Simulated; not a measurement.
# Si2H4F at 7 levels of theory: results, times and hardware

Si2H4F has 7 atoms, and is taken here as neutral and with spin multiplicity 2. A run at the CCSD(T)/def2-SVP level (70 basis functions) took 6.0 s, on 1 thread of an Arm Neoverse V2. Every run below took under a minute.

Neighbour distances: Si–Si 2.35 Å, Si–F 1.64 Å, Si–H 1.49 to 1.50 Å. Single points, computed with an electronic-structure code. Settings: def2-SVP (70 functions); unrestricted. Each run used 1 thread of an Arm Neoverse V2.

| Method | Energy (hartree) | Correlation energy (hartree) | Wall time | Notes |
| --- | --- | --- | --- | --- |
| PBE | −680.55619 | – | 2.0 s |  |
| r²SCAN | −680.86435 | – | 5.7 s |  |
| HF | −679.37176 | – | 0.71 s |  |
| B3LYP | −681.00263 | – | 2.9 s |  |
| ωB97M-V | −680.87270 | – | 13 s |  |
| MP2 | −679.73908 | −0.36732 | 0.74 s | 11 frozen orbitals |
| CCSD(T) | −679.78807 | −0.41630 | 6.0 s | 11 frozen orbitals |

No ratio to PBE is drawn for the higher levels, because of different settings or searches for a lower state. MP2 gives 88 % of the correlation energy of CCSD(T).

The CCSD(T) run was launched with `dft run job.yaml --threads 1 --pin off --max-ram 3480MiB --events-out events.jsonl --progress --plain --runs-dir runs`.

Each time is the wall time of a single run on a host shared with other jobs, which makes it rough. The times of the program are those of a development build of December 2026. Unless noted, its times include a search for a lower state from other starts. The results hold for the settings shown, and need not be converged.
